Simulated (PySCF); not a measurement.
# LuOCl at 2 levels of theory: results, times and hardware

LuOCl has 3 atoms, and is taken here as neutral and with spin multiplicity 1. A run at the TPSSh level (113 basis functions) finished in 6.6 s in PySCF, on 2 threads of an Arm Neoverse V2, building on an earlier run.

Neighbour distances: Lu–Cl 2.42 Å, Lu–O 1.78 Å. Single points with forces, computed with PySCF 2.14.0. Settings: Lu def2-SVP with ECP28, O def2-SVP, Cl def2-SVP (113 functions); density fitting; started from an earlier run. Hardware for each run: 2 threads of an Arm Neoverse V2.
- BLYP: 5.5 s; energy −1771.62662 hartree, HOMO–LUMO gap 1.70 eV, dipole 6.50 D
- TPSSh: 6.6 s; energy −1771.40425 hartree, HOMO–LUMO gap 2.98 eV, dipole 7.14 D

No ratio is drawn from the two times, because of a start from an earlier run.

The TPSSh run was launched with `OMP_NUM_THREADS=2 python run.py`.

Times are wall-clock times, each measured once on a shared host, where other jobs can slow it. Results belong to these settings; their convergence is not shown here.
